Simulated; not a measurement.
GaBSi2H4: results and run times by method

GaBSi2H4 (SMILES [BH]1[SiH]=[SiH][GaH]1) has 8 atoms, and is taken here as neutral and with spin multiplicity 1. A run at the CCSD(T)/def2-SVP level (102 basis functions) took 9.6 s, on 1 thread of an Intel Xeon 6975P-C (Granite Rapids). Every run below took under a minute.

Neighbour distances include: Ga–Si 2.43 Å, Ga–B 2.09 Å, Si–Si 2.22 Å, B–Si 1.94 Å. Single points, computed with an electronic-structure code. Hardware for each run: 1 thread of an Intel Xeon 6975P-C (Granite Rapids).

Method   Basis                       Energy (hartree)  Correlation energy (hartree)  HOMO–LUMO gap (eV)  Dipole (D)  Wall time  Notes
PBE0     def2-TZVPD (213 functions)  −2530.51154       –                             3.90                0.92        10 s       also forces
MP2      def2-TZVPP (219 functions)  −2528.61843       −0.55765                      –                   –           9.6 s      20 frozen orbitals
CCSD(T)  def2-SVP (102 functions)    −2528.12424       −0.53945                      –                   –           9.6 s      20 frozen orbitals

No ratio to PBE0/def2-TZVPD is drawn for MP2/def2-TZVPP or CCSD(T)/def2-SVP, since the runs differ in settings.

The CCSD(T)/def2-SVP run was launched with:
    dft run input.yaml --threads 1 --pin off --max-ram 2610MiB --events-out events.jsonl --progress --plain --runs-dir runs

Each time is the wall time of a single run on a host shared with other jobs, which makes it rough. The times of the program are those of a development build of December 2026. Unless noted, its times include a search for a lower state from other starts. Results belong to these settings; their convergence is not shown here.
